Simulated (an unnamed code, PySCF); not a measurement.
# Timings for C3H5FSSi: PBE, MP2 and more

C3H5FSSi (SMILES F[SiH]1C=CSC1) has 11 atoms, and is taken here as neutral and with spin multiplicity 1. A run at the MP2/def2-TZVPP level (278 basis functions) took 11 s in the unnamed code, on 2 threads of an Intel Xeon at 2.7 GHz.

Neighbour distances include: Si–F 1.63 Å, C–S 1.75 to 1.82 Å, Si–C 1.84 to 1.89 Å, C–C 1.35 Å. NMR calculations, run with PySCF 2.14.0 (with in-house routines). Settings: pcSseg-2 (300 functions); density fitting.

| Method | Mean C shielding (ppm) | Mean H shielding (ppm) | HOMO–LUMO gap (eV) |
| --- | --- | --- | --- |
| OPBE | 86.1 | 26.32 | 3.87 |
| PBE | 76.9 | 26.26 | 3.77 |
| B3LYP | 74.8 | 26.61 | 5.31 |
| PBE0 | 80.1 | 26.41 | 5.71 |

No ratio to PBE is drawn for B3LYP or PBE0, because of different hardware or possibly different loads on the hosts.

Another geometry was used too. Neighbour distances include: Si–F 1.65 Å, C–S 1.76 to 1.83 Å, Si–C 1.85 to 1.91 Å, C–C 1.36 Å. Single points, run with the unnamed code. Hardware for each run: 2 threads of an Intel Xeon at 2.7 GHz.

| Method | Basis | Energy (hartree) | Correlation energy (hartree) | Wall time | Notes |
| --- | --- | --- | --- | --- | --- |
| MP2 | def2-TZVPP (278 functions) | −903.61206 | −1.02500 | 11 s | 14 frozen orbitals |
| CCSD(T) | def2-SVP (117 functions) | −902.96572 | −0.88471 | 15 s | 14 frozen orbitals |

No cost ratio is given, since the runs differ in settings.

Another geometry was used too. Neighbour distances include: Si–F 1.62 Å, C–S 1.73 to 1.83 Å, Si–C 1.86 to 1.91 Å, C–C 1.34 Å. Single point, computed with the unnamed code. Settings: def2-SVP (117 functions); no search from other starts. r²SCAN-D4 took 2.4 s on 2 threads of an Intel Xeon at 2.7 GHz. Result: energy −904.36315 hartree.

The MP2/def2-TZVPP run was launched with `dft run input.yaml --threads 2 --pin off --max-ram 4350MiB --events-out events.jsonl --progress --plain --runs-dir runs`.

Each time is the wall time of a single run on a shared host, where other jobs can slow it. The unnamed code was a development build of December 2026, and later builds may differ in speed. Unless noted, its times include a search for a lower state from other starts. Results belong to these settings; their convergence is not shown here.
